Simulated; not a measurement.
Sb3: results and run times by method

Sb3 has 3 atoms, and is taken here with a charge of +1 and with spin multiplicity 5, which need not be its ground state. A run at the RPA@PBE/def2-TZVP level (150 basis functions) needed 6.5 s, on 4 threads of an Arm Neoverse V1, building on an earlier run.

Neighbour distances: Sb–Sb 2.90 to 3.24 Å. Single points, run with an electronic-structure code. Settings: unrestricted; no search from other starts. Hardware for each run: 4 threads of an Arm Neoverse V1.

Method        Basis                      Energy (hartree)  Correlation energy (hartree)  Wall time  Notes
LDA           def2-TZVP (150 functions)  −719.38366        –                             1.2 s      core potential; started from an earlier run
PBE-D4        def2-TZVP (150 functions)  −720.48818        –                             2.8 s      core potential; started from an earlier run
B97M-V        def2-TZVP (150 functions)  −720.46735        –                             12 s       core potential; started from an earlier run
r²SCAN-D4     def2-TZVP (150 functions)  −720.77241        –                             7.5 s      core potential; started from an earlier run
HF            STO-3G (81 functions)      −18753.96815      –                             2.6 s
BHLYP-D4      def2-TZVP (150 functions)  −720.30298        –                             5.0 s      core potential; started from an earlier run
CAM-B3LYP-D4  def2-TZVP (150 functions)  −720.44349        –                             6.0 s      core potential; started from an earlier run
PBE0-D4       def2-TZVP (150 functions)  −720.51387        –                             4.5 s      core potential; started from an earlier run
B2PLYP        def2-TZVP (150 functions)  −719.85978        –                             7.0 s      12 frozen orbitals; core potential; started from an earlier run
MP2           def2-TZVP (150 functions)  −718.49494        −0.91640                      4.1 s      12 frozen orbitals; core potential; started from an earlier run
RPA@PBE       def2-TZVP (150 functions)  −718.78293        −1.25107                      6.5 s      12 frozen orbitals; core potential; started from an earlier run

No ratio to PBE-D4/def2-TZVP is drawn for the higher levels, because of a start from an earlier run.

The RPA@PBE/def2-TZVP run was launched with:
    dft run in.yaml --threads 4 --pin off --events-out ev --progress --plain --max-ram 3916MiB

Times are wall-clock times, each measured once on a shared host, where other jobs can slow it. The program was a development build of December 2026, and later builds may differ in speed. Results belong to these settings; their convergence is not shown here.
